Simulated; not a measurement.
CH5BNS: results and run times by method

CH5BNS has 9 atoms, and is taken here with a charge of +1 and with spin multiplicity 1. A run at the CCSD(T)/def2-TZVPP level (205 basis functions) finished in 63 s, on 2 threads of an Arm Neoverse V1. Every run below took under five minutes.

Neighbour distances: C–S 1.50 Å, C–N 1.27 Å, N–H 1.02 Å, B–H 1.19 to 1.20 Å. No bond of normal length joins CH2NS and BH3, which come within 2.89 Å. Single points, computed with an electronic-structure code. Settings: def2-TZVPP (205 functions). Each run used 2 threads of an Arm Neoverse V1.

Method     Energy (hartree)  Correlation energy (hartree)  HOMO–LUMO gap (eV)  Wall time  Notes
PBE-D4     −518.27673        –                             –                   2.1 s
r²SCAN-D4  −518.50606        –                             –                   4.0 s
B3LYP-D4   −518.64516        –                             –                   2.6 s
PBE0-D4    −518.31620        –                             4.96                2.8 s
ωB97M-V    −518.52652        –                             –                   9.0 s
CCSD(T)    −517.87260        −0.70204                      –                   63 s       8 frozen orbitals

On like hardware and at like settings, r²SCAN-D4 took about 1.9 times as long as PBE-D4, ωB97M-V about 4.2 times and CCSD(T) about 29 times.

The CCSD(T) run was launched with:
    dft run in.yaml --threads 2 --pin off --events-out ev --progress --plain --max-ram 4352MiB

Times are wall-clock times, each measured once on a host shared with other jobs, which makes it rough. The program was a development build of December 2026, and later builds may differ in speed. Unless noted, its times include a search for a lower state from other starts. Results belong to these settings; their convergence is not shown here.
